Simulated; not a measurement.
# How long does CCSD(T) take for C2H2ClFOSe?

C2H2ClFOSe (SMILES OC(F)(Cl)C=[Se]) has 8 atoms, and is taken here as neutral and with spin multiplicity 1. A run at the CCSD(T)/def2-TZVPP level (242 basis functions) took 5.4 min, on 4 threads of an Arm Neoverse V1. Every run below took under ten minutes.

Neighbour distances include: C–Se 1.74 Å, C–Cl 1.82 Å, C–F 1.34 Å, C–O 1.35 Å. Single points, computed with an electronic-structure code. Hardware for each run: 4 threads of an Arm Neoverse V1.

| Method | Basis | Energy (hartree) | Correlation energy (hartree) | HOMO–LUMO gap (eV) | Dipole (D) | Wall time | Notes |
| --- | --- | --- | --- | --- | --- | --- | --- |
| LDA | def2-TZVPP (242 functions) | −3107.56536 | – | 1.52 | – | 1.6 s |  |
| revPBE-D4 | def2-TZVPP (242 functions) | −3113.99035 | – | 1.62 | – | 2.5 s |  |
| B97M-V | def2-TZVPP (242 functions) | −3113.71008 | – | 2.12 | – | 12 s |  |
| r²SCAN-D4 | def2-TZVPP (242 functions) | −3114.16690 | – | 1.87 | 1.83 | 6.5 s | also forces |
| HSE06-D4 | def2-TZVPP (242 functions) | −3113.61598 | – | 2.84 | – | 4.9 s |  |
| PBE0-D4 | def2-TZVPP (242 functions) | −3113.63202 | – | 3.62 | – | 4.4 s |  |
| ωB97X-V | def2-TZVPP (242 functions) | −3113.95224 | – | 8.10 | – | 11 s |  |
| PBE-QIDH | def2-TZVPP (242 functions) | −3113.18799 | – | – | – | 7.5 s | 18 frozen orbitals |
| MP2 | def2-QZVPP (447 functions) | −3112.34277 | −1.65135 | – | – | 33 s | 18 frozen orbitals |
| RPA@PBE | def2-TZVPP (242 functions) | −3112.47171 | −1.93182 | – | – | 8.0 s | 18 frozen orbitals |
| CCSD(T) | def2-TZVPP (242 functions) | −3111.96208 | −1.34145 | – | – | 5.4 min | 18 frozen orbitals |

At the same numerical settings on the same kind of machine, PBE-QIDH/def2-TZVPP took about 4.7 times as long as LDA/def2-TZVPP, RPA@PBE/def2-TZVPP about 5.0 times and CCSD(T)/def2-TZVPP about 200 times. No ratio to LDA/def2-TZVPP is drawn for r²SCAN-D4/def2-TZVPP or MP2/def2-QZVPP, since the runs differ in settings.

The CCSD(T)/def2-TZVPP run was launched with `dft run in.yaml --threads 4 --pin off --events-out ev --progress --plain --max-ram 10444MiB`.

Each time is the wall time of a single run on a shared host, where other jobs can slow it. The program was a development build of December 2026, and later builds may differ in speed. Unless noted, its times include a search for a lower state from other starts. Results belong to these settings; their convergence is not shown here.
